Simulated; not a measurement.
# Timings for WO3: PBE and r²SCAN

The system is a crystal of composition WO3. A run at the r²SCAN level (4 atoms, 8×8×8 k mesh) took 28 s, on 1 thread of an Arm Neoverse V2, building on an earlier run. Every run below took under five minutes.

Cell: 4 atoms, space group Amm2, edges of 3.776, 3.897 and 3.897 Å, angles of 89.6°, 90° and 90°, 14.34 Å³ per atom. Single points, run with an electronic-structure code. Settings: an 8×8×8 k mesh; no spin polarisation. Each one ran with 1 thread of an Arm Neoverse V2.

| Method | Basis | Gap (eV) | Pressure (GPa) | Wall time | Notes |
| --- | --- | --- | --- | --- | --- |
| PBE | PAW, 420 eV | 1.59 | 0.0 | 1.8 min | also forces, stress, bands on a path, DOS, Bader charges, populations and fields on a grid |
| r²SCAN | PAW, 500 eV | 1.87 | – | 28 s | started from an earlier run; also analysis of states |

No cost ratio is given, since the runs differ in settings.

The r²SCAN run was launched with `dft run input.yaml --threads 1 --pin off --max-ram 2560MiB --backend cpu --events-out ev --progress --plain --runs-dir out`.

Times are wall-clock times, each measured once on a host shared with other jobs, which makes it rough. The program was a development build of December 2026, and later builds may differ in speed. Gaps are read on the k mesh, which can miss the band edges. Results belong to these settings; their convergence is not shown here.
